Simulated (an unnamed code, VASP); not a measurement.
# GeTeS4: results and run times by method

The system is a crystal of composition GeTeS4. A relaxation of cell and atoms at the r²SCAN+rVV10 level (6 atoms, 6×6×6 k mesh) took 46 min in VASP, with 1 MPI rank on an Intel Xeon.

Starting cell: 6 atoms, space group F-43m, edges of 5.404 Å, angles of 60°, 18.60 Å³ per atom. Relaxation of cell and atoms, run with VASP 6.6.1. Settings: plane waves to 550 eV with PAW (Ge_d, S, Te); a 6×6×6 k mesh; no spin polarisation. r²SCAN+rVV10 took 46 min with 1 MPI rank on an Intel Xeon. Result: relaxed volume 19.01 Å³/atom, no gap.

The time of r²SCAN+rVV10 includes a first relaxation with PBE, which took 4.9 min.

Starting cell: 6 atoms, space group P1, edges of 5.518, 5.490 and 5.397 Å, angles of 59.1°, 58.9° and 58.7°, 18.78 Å³ per atom. Relaxation of cell and atoms, run with the unnamed code. Settings: plane waves to 420 eV with PAW; a 4×4×4 k mesh; no spin polarisation; PBEsol. Result: relaxed volume 25.10 Å³/atom, gap 0.68 eV.

Each step of the r²SCAN+rVV10 run was launched with `mpirun -np 1 vasp_std > vasp.out`.

Each time is the wall time of a single run on a shared host, where other jobs can slow it. Gaps are read on the k mesh, which can miss the band edges. Results belong to these settings; their convergence is not shown here.
